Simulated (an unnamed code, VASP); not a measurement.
ZrSi2N4: results and run times by method

The system is a slab of composition ZrSi2N4. A run at the HSE06 level (7 atoms, 6×6×1 k mesh) needed 95 s in the unnamed code, on 4 threads of an Arm Neoverse V1.

Cell: 7 atoms, edges of 3.041, 3.041 and 37.857 Å, angles of 90°, 90° and 120°. Single points with forces, stress and bands on a path, run with the unnamed code. Settings: no spin polarisation. Each run used 4 threads of an Arm Neoverse V1.

Method  Basis        k mesh   Gap (eV)  Largest force (eV/Å)  Wall time  Notes
PBE     PAW, 420 eV  12×12×1  0.99      0.260                 5.6 s
r²SCAN  PAW, 500 eV  12×12×1  1.37      0.002                 12 s       also fields on a grid
HSE06   PAW, 420 eV  6×6×1    1.99      0.287                 95 s
PBE0    PAW, 420 eV  6×6×1    2.71      0.285                 96 s

No ratio to PBE is drawn for r²SCAN, HSE06 or PBE0, since the runs differ in settings.

The cell is the same as above. Single points with forces and stress, computed with VASP 6.6.1. Settings: no spin polarisation. Each run used 1 MPI rank on an Intel Xeon.

Method  Basis                       k mesh   Gap (eV)  Largest force (eV/Å)
PBE     PAW (N, Si, Zr_sv), 520 eV  12×12×1  0.99      0.253
r²SCAN  PAW (N, Si, Zr_sv), 580 eV  12×12×1  1.36      0.029
HSE06   PAW (N, Si, Zr_sv), 520 eV  6×6×1    1.98      0.234

Another structure of this composition, at the start: 7 atoms, edges of 3.055, 3.055 and 37.857 Å, angles of 90°, 90° and 120°. Relaxation of the atoms and part of the cell, computed with the unnamed code. Settings: plane waves to 500 eV with PAW; a 12×12×1 k mesh; no spin polarisation. r²SCAN took 39 s on 4 threads of an Arm Neoverse V1. Result: gap 1.37 eV.

The HSE06 (unnamed code) run was launched with:
    dft run input.yaml --threads 4 --pin off --max-ram 5529MiB --backend cpu --events-out ev --progress --plain --runs-dir out

Each time is the wall time of a single run on a host shared with other jobs, which makes it rough. The times of the unnamed code are those of a development build of December 2026. Gaps lie between the cell's highest filled and lowest empty level on the k mesh. Results belong to these settings; their convergence is not shown here.
